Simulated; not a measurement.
What LDA and CCSD(T) cost for CH7ClSiSn

CH7ClSiSn (SMILES C[SiH](Cl)[SnH3]) has 11 atoms, and is taken here as neutral and with spin multiplicity 1. A run at the CCSD(T)/def2-TZVPP level (263 basis functions) took 3.8 min, on 4 threads of an Arm Neoverse V1.

Neighbour distances include: Sn–Si 2.57 Å, Si–Cl 2.07 Å, Si–C 1.86 Å, Sn–H 1.71 Å. Single points, run with an electronic-structure code. Settings: core potential. Each one ran with 4 threads of an Arm Neoverse V1.

Method      Basis                       Energy (hartree)  Correlation energy (hartree)  HOMO–LUMO gap (eV)  Dipole (D)  Wall time  Notes
LDA         def2-TZVPP (263 functions)  −1002.98753       –                             5.36                –           2.1 s
revPBE-D4   def2-TZVPP (263 functions)  −1006.30584       –                             5.52                –           2.6 s
B97M-V      def2-TZVPP (263 functions)  −1006.21134       –                             5.99                –           12 s
r²SCAN-D4   def2-TZVPP (263 functions)  −1006.39523       –                             6.01                1.75        6.5 s      also forces
HSE06-D4    def2-TZVPP (263 functions)  −1006.06394       –                             6.62                –           4.3 s
PBE0-D4     def2-TZVPP (263 functions)  −1006.08372       –                             7.38                –           4.2 s
r²SCANh-D4  def2-TZVPP (263 functions)  −1006.38062       –                             6.69                –           6.5 s
B2PLYP      def2-TZVPP (263 functions)  −1005.88803       –                             –                   –           7.0 s      15 frozen orbitals
MP2         def2-QZVPP (489 functions)  −1004.92178       −1.08250                      –                   –           24 s       15 frozen orbitals
RPA@PBE     def2-TZVPP (263 functions)  −1005.11866       −1.36395                      –                   –           6.5 s      15 frozen orbitals
CCSD(T)     def2-TZVPP (263 functions)  −1004.72611       −0.91225                      –                   –           3.8 min    15 frozen orbitals

At the same numerical settings on the same kind of machine, B2PLYP/def2-TZVPP took about 3.3 times as long as LDA/def2-TZVPP, RPA@PBE/def2-TZVPP about 3.0 times and CCSD(T)/def2-TZVPP about 110 times. No ratio to LDA/def2-TZVPP is drawn for r²SCAN-D4/def2-TZVPP or MP2/def2-QZVPP, since the runs differ in settings.

Each time is the wall time of a single run on a shared host, where other jobs can slow it. The program was a development build of December 2026, and later builds may differ in speed. Unless noted, its times include a search for a lower state from other starts. The results hold for the settings shown, and need not be converged.
